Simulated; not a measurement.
# What MP2 and CCSD(T) cost for GaSi2HClF

GaSi2HClF (SMILES F[Si]1=[Si](Cl)[GaH]1) has 6 atoms, and is taken here as neutral and with spin multiplicity 1. A run at the CCSD(T)/def2-SVP level (105 basis functions) needed 6.0 s, on 2 threads of an Intel Xeon 6975P-C (Granite Rapids).

Neighbour distances include: Ga–Si 2.36 to 2.37 Å, Si–Cl 2.08 Å, Si–Si 2.18 Å, Si–F 1.63 Å. Single points, run with an electronic-structure code. Each run used 2 threads of an Intel Xeon 6975P-C (Granite Rapids).
- MP2 (def2-TZVPP, 219 functions; 25 frozen orbitals): 5.7 s; energy −3061.63570 hartree, correlation energy −0.88527 hartree
- CCSD(T) (def2-SVP, 105 functions; 25 frozen orbitals): 6.0 s; energy −3060.75896 hartree, correlation energy −0.75501 hartree

No ratio is drawn from the two times, since the runs differ in settings.

The CCSD(T)/def2-SVP run was launched with `dft run input.yaml --threads 2 --pin off --max-ram 4350MiB --events-out events.jsonl --progress --plain --runs-dir runs`.

Each time is the wall time of a single run on a host shared with other jobs, which makes it rough. The program was a development build of December 2026, and later builds may differ in speed. Unless noted, its times include a search for a lower state from other starts. Results belong to these settings; their convergence is not shown here.
